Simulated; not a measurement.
# SiSbNH2ClF at 2 levels of theory: results, times and hardware

SiSbNH2ClF has 7 atoms, and is taken here with a charge of +1 and with spin multiplicity 2. A run at the r²SCAN-D4/def2-SVP level (100 basis functions) finished in 3.9 s, on 2 threads of an Intel Xeon Platinum 8259CL (Cascade Lake). Every run below took under ten seconds.

Neighbour distances include: Sb–Cl 2.31 Å, Sb–N 2.28 Å, Si–F 1.58 Å, Si–N 1.65 Å. Single points, run with an electronic-structure code. Settings: unrestricted. Each one ran with 2 threads of an Intel Xeon Platinum 8259CL (Cascade Lake).
- r²SCAN-D4 (def2-SVP, 100 functions; no search from other starts; core potential): 3.9 s; energy −1145.16378 hartree
- HF (STO-3G, 57 functions): 1.8 s; energy −7144.38576 hartree

No cost ratio is given, since the runs differ in settings.

The r²SCAN-D4/def2-SVP run was launched with `dft run input.yaml --threads 2 --pin off --max-ram 4350MiB --events-out events.jsonl --progress --plain --runs-dir runs`.

Each time is the wall time of a single run on a host shared with other jobs, which makes it rough. The program was a development build of December 2026, and later builds may differ in speed. Unless noted, its times include a search for a lower state from other starts. The results hold for the settings shown, and need not be converged.
